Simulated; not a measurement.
# Timings for BaPb3O4: PBE, HSE06 and more

The system is a crystal of composition BaPb3O4. A run at the HSE06 level (16 atoms, 3×3×2 k mesh) finished in 1.9 min, on one NVIDIA H100 GPU and 2 threads of an AMD EPYC 7R13 (Zen 3). Every run below took under five minutes.

Cell: 16 atoms, space group P-62c, edges of 7.891, 7.891 and 6.233 Å, angles of 90°, 90° and 120°, 21.01 Å³ per atom. Single points with forces, stress and bands on a path, computed with an electronic-structure code. Settings: no spin polarisation. Each one ran with one NVIDIA H100 GPU and 2 threads of an AMD EPYC 7R13 (Zen 3).

| Method | Basis | k mesh | Gap (eV) | Pressure (GPa) | Largest force (eV/Å) | Wall time |
| --- | --- | --- | --- | --- | --- | --- |
| PBE | PAW, 420 eV | 6×6×4 | 2.08 | 2.8 | 0.502 | 21 s |
| r²SCAN | PAW, 500 eV | 6×6×4 | 2.46 | 0.0 | 0.003 | 22 s |
| HSE06 | PAW, 420 eV | 3×3×2 | 2.92 | −0.4 | 0.312 | 1.9 min |
| PBE0 | PAW, 420 eV | 3×3×2 | 3.59 | −0.5 | 0.318 | 1.8 min |

No ratio to PBE is drawn for r²SCAN, HSE06 or PBE0, since the runs differ in settings.

Starting cell: 16 atoms, space group P-62c, edges of 8.025, 8.025 and 6.326 Å, angles of 90°, 90° and 120°, 22.05 Å³ per atom. Relaxation of cell and atoms, computed with an electronic-structure code. Further output: fields on a grid. Settings: plane waves to 500 eV with PAW; a 6×6×4 k mesh; no spin polarisation. r²SCAN took 43 s on one NVIDIA H100 GPU and 2 threads of an AMD EPYC 7R13 (Zen 3). Result: relaxed volume 21.01 Å³/atom, gap 2.46 eV.

Each time is the wall time of a single run on a host shared with other jobs, which makes it rough. Other jobs may have used the GPU too. The program was a development build of December 2026, and later builds may differ in speed. Gaps are read on the k mesh, which can miss the band edges. Results belong to these settings; their convergence is not shown here.
